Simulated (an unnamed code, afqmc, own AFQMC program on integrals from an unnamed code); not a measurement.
# COPt: results and run times by method

COPt has 3 atoms, and is taken here as neutral and with spin multiplicity 3, which need not be its ground state. A run at the CCSD(T)/def2-QZVPP level (202 basis functions) needed 1.8 min in the unnamed code, on one NVIDIA H100 GPU and 1 thread of an AMD EPYC 7R13 (Zen 3).

Neighbour distances: Pt–C 1.92 Å, C–O 1.14 Å. Single points, run with the unnamed code. Settings: unrestricted; core potential.

| Method | Basis | Energy (hartree) | Correlation energy (hartree) | Wall time | Hardware | Notes |
| --- | --- | --- | --- | --- | --- | --- |
| PBE | def2-TZVP (102 functions) | −232.59366 | – | 12 s | 1 thread, AMD EPYC 7R13 (Zen 3) |  |
| r²SCAN | def2-TZVP (102 functions) | −232.66173 | – | 43 s | 1 thread, AMD EPYC 7R13 (Zen 3) |  |
| B3LYP | def2-TZVP (102 functions) | −232.70865 | – | 5.5 s | 1 thread, AMD EPYC 7R13 (Zen 3) |  |
| PBE0 | def2-TZVP (102 functions) | −232.53062 | – | 7.0 s | 1 thread, AMD EPYC 7R13 (Zen 3) |  |
| ωB97M-V | def2-TZVP (102 functions) | −232.53983 | – | 35 s | 1 thread, AMD EPYC 7R13 (Zen 3) |  |
| B2PLYP | def2-TZVP (102 functions) | −232.35666 | – | 11 s | 1 thread, AMD EPYC 7R13 (Zen 3) | 6 frozen orbitals |
| CCSD(T) | def2-TZVPP (118 functions) | −231.88911 | −0.71167 | 67 s | 1 × NVIDIA H100 + 1 thread, AMD EPYC 7R13 (Zen 3) | 6 frozen orbitals |
| CCSD(T) | def2-QZVPP (202 functions) | −231.94154 | −0.75768 | 1.8 min | 1 × NVIDIA H100 + 1 thread, AMD EPYC 7R13 (Zen 3) | 6 frozen orbitals |
| CCSDT(Q) | def2-SVP (60 functions) | −231.56949 | −0.54392 | 83 s | 1 × NVIDIA H100 + 1 thread, AMD EPYC 7R13 (Zen 3) | 6 frozen orbitals |

No ratio to PBE/def2-TZVP is drawn for the higher levels, because of different hardware or settings or searches for a lower state.

The geometry is the same as above. Single point, run with afqmc (an in-house AFQMC program). Settings: def2-SVP (60 functions); unrestricted; 20 correlated electrons; integrals made beforehand. AFQMC/HF (phaseless, with the HF trial state; statistical error 1.51 millihartree) on one NVIDIA H100 GPU and 2 threads of an AMD EPYC 7R13 (Zen 3). Result: energy −231.57288 hartree.

The CCSD(T)/def2-QZVPP run was launched with `dft run in.yaml --threads 1 --pin off --events-out ev --progress --plain --max-ram 16896MiB --backend cuda --devices 0, --max-vram 18GiB`.

Each time is the wall time of a single run on a host shared with other jobs, which makes it rough. Other jobs may have used the GPU too. The times of the unnamed code are those of a development build of December 2026. Unless noted, its times include a search for a lower state from other starts. Results belong to these settings; their convergence is not shown here.
